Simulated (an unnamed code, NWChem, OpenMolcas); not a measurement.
# Timings for CH6B2O: PBE, CCSD(T) and more

CH6B2O (SMILES BB(C)O) has 10 atoms, and is taken here as neutral and with spin multiplicity 3, which need not be its ground state. A run at the CCSD(T)/def2-SVP level (86 basis functions) took 78 s in the unnamed code, on 1 thread of an Arm Neoverse V2.

Neighbour distances include: B–O 1.37 Å, B–C 1.58 Å, B–B 1.68 Å, O–H 0.96 Å. Single points, computed with the unnamed code. Settings: def2-SVP (86 functions); unrestricted. Each run used 1 thread of an Arm Neoverse V2.

| Method | Energy (hartree) | Correlation energy (hartree) | Wall time | Notes |
| --- | --- | --- | --- | --- |
| PBE | −166.17592 | – | 11 s |  |
| SVWN5 | −164.89180 | – | 5.7 s |  |
| r²SCAN | −166.30558 | – | 19 s |  |
| HF | −165.35620 | – | 3.3 s |  |
| B3LYP | −166.40905 | – | 12 s |  |
| HSE06 | −166.18657 | – | 14 s |  |
| ωB97M-V | −166.29946 | – | 2.0 min |  |
| B2PLYP | −166.20964 | – | 14 s | 4 frozen orbitals |
| MP2 | −165.84698 | −0.49078 | 3.9 s | 4 frozen orbitals |
| RPA@PBE | −166.16473 | −0.85110 | 18 s | 4 frozen orbitals |
| CCSD(T) | −165.90994 | −0.55375 | 78 s | 4 frozen orbitals |

No ratio to PBE is drawn for the higher levels, because of different settings or searches for a lower state. MP2 gives 89 % of the correlation energy of CCSD(T).

The geometry is the same as above. Single points, run with OpenMolcas 26.06. Settings: def2-SVP (86 functions). Each run used 1 thread of an Intel Xeon 6975P-C (Granite Rapids).

| Method | Energy (hartree) | Dipole (D) | Notes |
| --- | --- | --- | --- |
| PBE | −166.17592 | 2.36 | unrestricted |
| r²SCAN | −166.30558 | 2.37 | unrestricted |
| HF | −165.35620 | 2.00 | unrestricted |
| B3LYP | −166.40905 | 2.27 | unrestricted |
| CCSD(T) | −165.90989 | – | 4 frozen orbitals; restricted open-shell |

The geometry is the same as above. Single points, run with NWChem 7.3.0. Settings: def2-SVP (86 functions); unrestricted. Each run used 1 thread of an Intel Xeon 6975P-C (Granite Rapids).

| Method | Energy (hartree) | Correlation energy (hartree) | Dipole (D) | Notes |
| --- | --- | --- | --- | --- |
| PBE | −166.17592 | – | – |  |
| HF | −165.35620 | – | 2.00 |  |
| PBE0 | −166.19638 | – | 2.25 |  |
| MP2 | −165.84698 | −0.49078 | – | 4 frozen orbitals |

The CCSD(T) (unnamed code) run was launched with `dft run job.yaml --threads 1 --pin off --max-ram 3480MiB --events-out events.jsonl --progress --plain --runs-dir runs`.

Each time is the wall time of a single run on a shared host, where other jobs can slow it. The times of the unnamed code are those of a development build of December 2026. Unless noted, its times include a search for a lower state from other starts. Results belong to these settings; their convergence is not shown here.
